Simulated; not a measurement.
H3F2: results and run times by method

The system is a periodic cell of composition H3F2. A run at the r²SCAN level (10 atoms, 4×4×4 k mesh) finished in 19 s, on 1 thread of a virtual AMD Turin (Zen 5).

Cell: 10 atoms, space group P1, edges of 4.302, 4.360 and 6.067 Å, angles of 79.6°, 79.5° and 77.2°, 10.79 Å³ per atom. Single points with forces and stress, run with an electronic-structure code. Settings: a 4×4×4 k mesh; no spin polarisation.

Method  Basis        Gap (eV)  Pressure (GPa)  Largest force (eV/Å)  Wall time  Hardware
PBE     PAW, 420 eV  8.08      0.4             0.292                 7.8 s      1 thread, Arm Neoverse V1
r²SCAN  PAW, 500 eV  8.87      −1.7            0.738                 19 s       1 thread, virtual AMD Turin (Zen 5)

No ratio is drawn from the two times, since the runs differ in hardware and settings.

The starting cell is the same as above. Relaxation of cell and atoms, computed with an electronic-structure code. Settings: plane waves to 500 eV with PAW; a 6×6×4 k mesh; no spin polarisation. r²SCAN took 13 min on 1 thread of an Intel Xeon 6975P-C (Granite Rapids). Result: relaxed volume 11.52 Å³/atom, gap 9.41 eV.

The r²SCAN (single point) run was launched with:
    dft run input.yaml --threads 1 --pin off --max-ram 3072MiB --backend cpu --events-out ev --progress --plain --runs-dir out

Each time is the wall time of a single run on a host shared with other jobs, which makes it rough. The times of the program are those of a development build of December 2026. Gaps are read on the k mesh, which can miss the band edges. Results belong to these settings; their convergence is not shown here.
